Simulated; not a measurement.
# C3H5AlZn: results and run times by method

C3H5AlZn (SMILES CC#[C][AlH][ZnH]) has 10 atoms, and is taken here as neutral and with spin multiplicity 1. A run at the r²SCAN-D4/def2-SVP level (116 basis functions) needed 4.2 s, on 2 threads of an Intel Xeon at 2.5 GHz (Skylake/Cascade Lake). Every run below took under ten seconds.

Neighbour distances include: Zn–Al 2.48 Å, Al–C 1.95 Å, C–C 1.22 to 1.45 Å, Zn–H 1.61 Å. Single points, run with an electronic-structure code. Each run used 2 threads of an Intel Xeon at 2.5 GHz (Skylake/Cascade Lake).

| Method | Basis | Energy (hartree) | HOMO–LUMO gap (eV) | Wall time | Notes |
| --- | --- | --- | --- | --- | --- |
| r²SCAN-D4 | def2-SVP (116 functions) | −2138.53737 | 2.98 | 4.2 s | no search from other starts |
| HF | STO-3G (47 functions) | −2111.28605 | – | 7.8 s |  |

No ratio is drawn from the two times, since the runs differ in settings.

The r²SCAN-D4/def2-SVP run was launched with `dft run input.yaml --threads 2 --pin off --max-ram 4350MiB --events-out events.jsonl --progress --plain --runs-dir runs`.

Each time is the wall time of a single run on a host shared with other jobs, which makes it rough. The times of the program are those of a development build of December 2026. Unless noted, its times include a search for a lower state from other starts. Results belong to these settings; their convergence is not shown here.
